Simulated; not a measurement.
What HF and r²SCAN cost for CH2Ge2O

CH2Ge2O (SMILES [CH2]=[Ge]=[Ge]=[O]) has 6 atoms, and is taken here as neutral and with spin multiplicity 1. A run at the r²SCAN-D4/def2-SVP level (102 basis functions) needed 6.9 s, on 1 thread of an AMD EPYC (Zen 3). Every run below took under ten seconds.

Neighbour distances: Ge–Ge 2.77 Å, Ge–O 1.58 Å, Ge–C 1.81 Å, C–H 1.08 Å. Single points, computed with an electronic-structure code. Hardware for each run: 1 thread of an AMD EPYC (Zen 3).

Method     Basis                     Energy (hartree)  HOMO–LUMO gap (eV)  Wall time  Notes
r²SCAN-D4  def2-SVP (102 functions)  −4267.78605       1.86                6.9 s      no search from other starts
HF         STO-3G (48 functions)     −4215.76390       –                   1.4 s

No ratio is drawn from the two times, since the runs differ in settings.

The r²SCAN-D4/def2-SVP run was launched with:
    dft run input.yaml --threads 1 --pin off --max-ram 2610MiB --events-out events.jsonl --progress --plain --runs-dir runs

Each time is the wall time of a single run on a host shared with other jobs, which makes it rough. The program was a development build of December 2026, and later builds may differ in speed. Unless noted, its times include a search for a lower state from other starts. Results belong to these settings; their convergence is not shown here.
